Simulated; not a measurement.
# How long does PBE0 take for Al2NH2SF?

Al2NH2SF has 7 atoms, and is taken here as neutral and with spin multiplicity 3, which need not be its ground state. A run at the PBE0/def2-TZVPD level (227 basis functions) needed 3.0 min, on 1 thread of an Arm Neoverse V2. Every run below took under five minutes.

Neighbour distances include: Al–S 2.19 to 2.22 Å, Al–Al 2.59 Å, Al–F 1.66 Å, Al–N 1.79 to 1.80 Å. Single point, computed with an electronic-structure code. Settings: def2-TZVPD (227 functions); unrestricted. PBE0 took 3.0 min on 1 thread of an Arm Neoverse V2. Result: energy −1038.48234 hartree.

Another geometry was used too. Neighbour distances include: Al–S 2.22 to 2.23 Å, Al–Al 2.64 Å, Al–F 1.64 Å, Al–N 1.82 to 1.83 Å. Single point, run with an electronic-structure code. Settings: def2-SVP (92 functions); unrestricted; no search from other starts. r²SCAN-D4 took 9.6 s on 1 thread of an Arm Neoverse V2. Result: energy −1038.36246 hartree.

The PBE0/def2-TZVPD run was launched with `dft run input.yaml --threads 1 --pin off --max-ram 2610MiB --events-out events.jsonl --progress --plain --runs-dir runs`.

Each time is the wall time of a single run on a shared host, where other jobs can slow it. The times of the program are those of a development build of December 2026. Unless noted, its times include a search for a lower state from other starts. Results belong to these settings; their convergence is not shown here.
